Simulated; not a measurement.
# What PBE and RPA@PBE cost for K9H8

K9H8 has 17 atoms, and is taken here with a charge of +1 and with spin multiplicity 1. A run at the RPA@PBE/def2-SVP level (256 basis functions) took 29 s, on 4 threads of an Arm Neoverse V2, building on an earlier run. Every run below took under a minute.

Neighbour distances: K–K 3.77 to 4.71 Å, K–H 2.48 to 2.90 Å. Single points, run with an electronic-structure code. Settings: no search from other starts. Each one ran with 4 threads of an Arm Neoverse V2.

| Method | Basis | Energy (hartree) | Correlation energy (hartree) | HOMO–LUMO gap (eV) | Wall time | Notes |
| --- | --- | --- | --- | --- | --- | --- |
| PBE-D4 | def2-SVP (256 functions) | −5401.33536 | – | 2.55 | 15 s | started from an earlier run |
| r²SCAN-D4 | def2-TZVP (345 functions) | −5403.70222 | – | 3.27 | 47 s | started from an earlier run |
| HF | STO-3G (125 functions) | −5342.18972 | – | 9.67 | 1.9 s |  |
| PBE0-D4 | def2-SVP (256 functions) | −5401.79254 | – | 4.05 | 22 s | started from an earlier run |
| MP2 | def2-SVP (256 functions) | −5396.86720 | −0.61009 | – | 15 s | 45 frozen orbitals; started from an earlier run |
| RPA@PBE | def2-SVP (256 functions) | −5397.33802 | −1.11575 | – | 29 s | 45 frozen orbitals; started from an earlier run |

No ratio to PBE-D4/def2-SVP is drawn for the higher levels, because of different settings or a start from an earlier run.

The RPA@PBE/def2-SVP run was launched with `dft run in.yaml --threads 4 --pin off --events-out ev --progress --plain --max-ram 4787MiB`.

Times are wall-clock times, each measured once on a host shared with other jobs, which makes it rough. The program was a development build of December 2026, and later builds may differ in speed. The results hold for the settings shown, and need not be converged.
